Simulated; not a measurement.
What PBE and CCSD(T) cost for C2H4F2

C2H4F2 has 8 atoms, and is taken here as neutral and with spin multiplicity 1. A run at the CCSD(T)/def2-TZVPP level (180 basis functions) finished in 42 s, on 2 threads of an Intel Xeon Platinum 8259CL (Cascade Lake). Every run below took under a minute.

Neighbour distances: C–F 1.33 Å, C–C 1.32 Å, F–H 0.93 Å, C–H 1.08 to 1.09 Å. No bond of normal length joins HF and C2H3F, which come within 2.14 Å. The geometry need not be a minimum. Single points, run with an electronic-structure code. Hardware for each run: 2 threads of an Intel Xeon Platinum 8259CL (Cascade Lake).

Method     Basis                       Energy (hartree)  Correlation energy (hartree)  HOMO–LUMO gap (eV)  Wall time  Notes
BLYP-D4    def2-TZVPP (180 functions)  −278.35450        –                             –                   1.8 s
PBE-D4     def2-TZVPP (180 functions)  −278.10432        –                             –                   1.7 s
B97M-V     def2-TZVPP (180 functions)  −278.32163        –                             –                   6.5 s
r²SCAN-D4  def2-TZVPP (180 functions)  −278.26401        –                             –                   2.4 s
HF         STO-3G (24 functions)       −273.10225        –                             –                   0.15 s
B3LYP-D4   def2-TZVPP (180 functions)  −278.41015        –                             –                   2.2 s
PBE0-D4    def2-TZVPP (180 functions)  −278.11032        –                             8.01                2.2 s
ωB97M-V    def2-TZVPP (180 functions)  −278.30342        –                             –                   6.0 s
B2PLYP     def2-TZVPP (180 functions)  −278.21862        –                             –                   4.0 s      4 frozen orbitals
MP2        def2-QZVPP (348 functions)  −277.96094        −0.91873                      –                   14 s       4 frozen orbitals
RPA@PBE    def2-TZVPP (180 functions)  −278.30440        −1.31860                      –                   3.6 s      4 frozen orbitals
CCSD(T)    def2-TZVPP (180 functions)  −277.92683        −0.89735                      –                   42 s       4 frozen orbitals

At the same numerical settings on the same kind of machine, B2PLYP/def2-TZVPP took about 2.3 times as long as PBE-D4/def2-TZVPP, RPA@PBE/def2-TZVPP about 2.1 times and CCSD(T)/def2-TZVPP about 24 times. No ratio to PBE-D4/def2-TZVPP is drawn for MP2/def2-QZVPP, since the runs differ in settings.

The CCSD(T)/def2-TZVPP run was launched with:
    dft run in.yaml --threads 2 --pin off --events-out ev --progress --plain --max-ram 4352MiB

Each time is the wall time of a single run on a shared host, where other jobs can slow it. The times of the program are those of a development build of December 2026. Unless noted, its times include a search for a lower state from other starts. The results hold for the settings shown, and need not be converged.
